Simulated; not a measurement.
What PBE and CCSD(T) cost for KH2

KH2 (SMILES [H][H].[K+]) has 3 atoms, and is taken here with a charge of +1 and with spin multiplicity 1. A run at the CCSD(T)/def2-QZVPPD level (136 basis functions) needed 2.4 s, on 2 threads of an Arm Neoverse V2. Every run below took under ten seconds.

Neighbour distances: H–H 0.75 Å. No bond of normal length joins K and H2, which come within 3.07 Å. Single points, computed with an electronic-structure code. Hardware for each run: 2 threads of an Arm Neoverse V2.

Method     Basis                        Energy (hartree)  Correlation energy (hartree)  HOMO–LUMO gap (eV)  Wall time  Notes
BLYP-D4    def2-TZVPPD (70 functions)   −600.92001        –                             –                   0.60 s
PBE-D4     def2-TZVPPD (70 functions)   −600.69856        –                             –                   0.50 s
B97M-V     def2-TZVPPD (70 functions)   −600.77235        –                             –                   2.7 s
r²SCAN-D4  def2-TZVPPD (70 functions)   −600.88892        –                             –                   1.1 s
B3LYP-D4   def2-TZVPPD (70 functions)   −600.94525        –                             –                   0.61 s
HSE06-D4   def2-TZVPPD (70 functions)   −600.74225        –                             –                   0.66 s
PBE0-D4    def2-TZVPPD (70 functions)   −600.75103        –                             11.37               0.46 s
B2PLYP     def2-TZVPPD (70 functions)   −600.77383        –                             –                   0.80 s     5 frozen orbitals
CCSD(T)    def2-TZVPPD (70 functions)   −600.34542        −0.20414                      –                   0.50 s     5 frozen orbitals
CCSD(T)    def2-QZVPPD (136 functions)  −600.41714        −0.26396                      –                   2.4 s      5 frozen orbitals

No ratio to PBE-D4/def2-TZVPPD is drawn for the higher levels, because of different settings or a very short run.

Neighbour distances at the start: H–H 0.77 Å. No bond of normal length joins K and H2, which come within 3.05 Å. Geometry optimisation, run with an electronic-structure code. Settings: def2-TZVPD. MP2 took 3.4 s on 1 thread of an Arm Neoverse V2. Result: energy −600.32056 hartree, correlation energy −0.17975 hartree.

The CCSD(T)/def2-QZVPPD run was launched with:
    dft run in.yaml --threads 2 --pin off --events-out ev --progress --plain --max-ram 5222MiB

Each time is the wall time of a single run on a host shared with other jobs, which makes it rough. The times of the program are those of a development build of December 2026. Unless noted, its times include a search for a lower state from other starts. Results belong to these settings; their convergence is not shown here.
